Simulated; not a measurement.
C2H4InN at 2 levels of theory: results, times and hardware

C2H4InN has 8 atoms, and is taken here with a charge of −1 and with spin multiplicity 2. A run at the r²SCAN50-D3(BJ)-ATM/def2-SVP level (88 basis functions) finished in 25 s, on 2 threads of an Arm Neoverse V1. Every run below took under a minute.

Neighbour distances include: In–N 2.10 Å, In–C 2.19 Å, C–C 1.27 Å, In–H 1.78 Å. The geometry need not be a minimum. Single point, run with an electronic-structure code. Settings: def2-SVP (88 functions); unrestricted; core potential. r²SCAN50-D3(BJ)-ATM took 25 s on 2 threads of an Arm Neoverse V1. Result: energy −323.17703 hartree.

Another geometry was used too. Neighbour distances include: In–N 1.98 Å, In–C 2.11 Å, C–C 1.18 Å, In–H 1.72 Å. The geometry need not be a minimum. Single point with forces, computed with an electronic-structure code. Settings: def2-mTZVPP (118 functions); unrestricted; core potential. BLYP took 4.8 s on 2 threads of an Arm Neoverse V1. Result: energy −323.36112 hartree.

The r²SCAN50-D3(BJ)-ATM/def2-SVP run was launched with:
    dft run in.yaml --threads 2 --pin off --events-out ev --progress --plain --max-ram 4352MiB

Times are wall-clock times, each measured once on a shared host, where other jobs can slow it. The program was a development build of December 2026, and later builds may differ in speed. Unless noted, its times include a search for a lower state from other starts. Results belong to these settings; their convergence is not shown here.
